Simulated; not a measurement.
# How long does CCSD(T) take for TaH3O4?

TaH3O4 has 8 atoms, and is taken here as neutral and with spin multiplicity 3, which need not be its ground state. A run at the CCSD(T)/def2-SVP level (103 basis functions) took 73 s, on 2 threads of an Arm Neoverse V2. Every run below took under five minutes.

Neighbour distances: Ta–O 1.90 to 1.95 Å, O–H 0.96 Å. Single points, run with an electronic-structure code. Settings: unrestricted; core potential. Each run used 2 threads of an Arm Neoverse V2.

| Method | Basis | Energy (hartree) | Correlation energy (hartree) | Wall time | Notes |
| --- | --- | --- | --- | --- | --- |
| MP2 | def2-TZVPP (222 functions) | −359.16916 | −1.28910 | 20 s | 4 frozen orbitals |
| CCSD(T) | def2-SVP (103 functions) | −358.48684 | −1.01502 | 73 s | 4 frozen orbitals |

No ratio is drawn from the two times, since the runs differ in settings.

Another geometry was used too. Neighbour distances: Ta–O 1.72 to 1.91 Å, O–H 0.96 Å. Single point, computed with an electronic-structure code. Settings: def2-mTZVPP (147 functions); unrestricted; core potential. RPA@PBE (no frozen orbitals) took 22 s on 4 threads of an Arm Neoverse V2. Result: energy −359.38971 hartree, correlation energy −1.82353 hartree.

Neighbour distances: Ta–O 1.72 to 1.91 Å, O–H 0.96 Å. Single point, computed with an electronic-structure code. Settings: def2-TZVPD (230 functions); unrestricted; core potential. PBE0 took 3.0 min on 2 threads of an Arm Neoverse V2. Result: energy −359.54798 hartree.

The CCSD(T)/def2-SVP run was launched with `dft run input.yaml --threads 2 --pin off --max-ram 5220MiB --events-out events.jsonl --progress --plain --runs-dir runs`.

Each time is the wall time of a single run on a host shared with other jobs, which makes it rough. The program was a development build of December 2026, and later builds may differ in speed. Unless noted, its times include a search for a lower state from other starts. Results belong to these settings; their convergence is not shown here.
